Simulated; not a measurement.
# What PBE and CCSD(T) cost for Li3Al

Li3Al has 4 atoms, and is taken here as neutral and with spin multiplicity 1. A run at the CCSD(T)/def2-TZVPD level (94 basis functions) finished in 2.5 s, on 4 threads of an Arm Neoverse N1, building on an earlier run. Every run below took under ten seconds.

Neighbour distances: Li–Al 2.71 to 2.88 Å, Li–Li 3.10 Å. Single points, run with an electronic-structure code. Settings: no search from other starts. Each run used 4 threads of an Arm Neoverse N1.

| Method | Basis | Energy (hartree) | Correlation energy (hartree) | HOMO–LUMO gap (eV) | Wall time | Notes |
| --- | --- | --- | --- | --- | --- | --- |
| PBE-D4 | def2-TZVP (79 functions) | −264.74711 | – | 0.72 | 0.75 s | started from an earlier run |
| revPBE-D4 | def2-TZVP (79 functions) | −264.90175 | – | 0.75 | 0.75 s | started from an earlier run |
| r²SCAN-D4 | def2-TZVP (79 functions) | −264.89632 | – | 0.85 | 1.6 s | started from an earlier run |
| HF | STO-3G (24 functions) | −261.03303 | – | 5.59 | 0.10 s |  |
| BHLYP-D4 | def2-TZVP (79 functions) | −264.93672 | – | 3.13 | 0.86 s | started from an earlier run |
| CAM-B3LYP-D4 | def2-TZVP (79 functions) | −264.89885 | – | 3.69 | 0.95 s | started from an earlier run |
| ωB97X-V | def2-TZVP (79 functions) | −264.87423 | – | 5.08 | 3.0 s | started from an earlier run |
| MP2 | def2-TZVP (79 functions) | −264.40779 | −0.19131 | – | 0.40 s | 5 frozen orbitals; started from an earlier run |
| RPA@PBE | def2-TZVP (79 functions) | −264.61044 | −0.41210 | – | 1.3 s | 5 frozen orbitals; started from an earlier run |
| CCSD(T) | def2-TZVPD (94 functions) | −264.45474 | −0.23748 | – | 2.5 s | 5 frozen orbitals; started from an earlier run |

No ratio to PBE-D4/def2-TZVP is drawn for the higher levels, because of different settings or a start from an earlier run.

The CCSD(T)/def2-TZVPD run was launched with `dft run in.yaml --threads 4 --pin off --events-out ev --progress --plain --max-ram 3916MiB`.

Times are wall-clock times, each measured once on a host shared with other jobs, which makes it rough. The times of the program are those of a development build of December 2026. Results belong to these settings; their convergence is not shown here.
